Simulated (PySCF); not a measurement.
# What ωB97X-D and B3LYP cost for C7H15N

C7H15N (SMILES CCCNCC1CC1) has 23 atoms, and is taken here as neutral and with spin multiplicity 1. A run at the B3LYP/def2-SVPD level (280 basis functions) finished in 43 s in PySCF, on 1 thread of an Intel Xeon at 2.7 GHz. Every run below took under five minutes.

Neighbour distances: C–N 1.44 Å, C–C 1.50 to 1.52 Å, N–H 1.02 Å, C–H 1.09 to 1.11 Å. NMR calculation, computed with PySCF 2.14.0 (with in-house routines). Settings: pcSseg-1 (211 functions); density fitting; continuum solvent, chloroform. ωB97X-D took 63 s on 1 thread of an Intel Xeon at 2.7 GHz. Result: mean C shielding 160.7 ppm, mean H shielding 30.20 ppm, HOMO–LUMO gap 11.60 eV.

The geometry is the same as above. Single point, computed with PySCF 2.14.0 (with in-house routines). Settings: def2-SVPD (280 functions); density fitting; continuum solvent, chloroform. B3LYP took 43 s on 1 thread of an Intel Xeon at 2.7 GHz. Result: energy −330.28306 hartree, HOMO–LUMO gap 6.72 eV, dipole 1.21 D.

Times are wall-clock times, each measured once on a shared host, where other jobs can slow it. The results hold for the settings shown, and need not be converged.
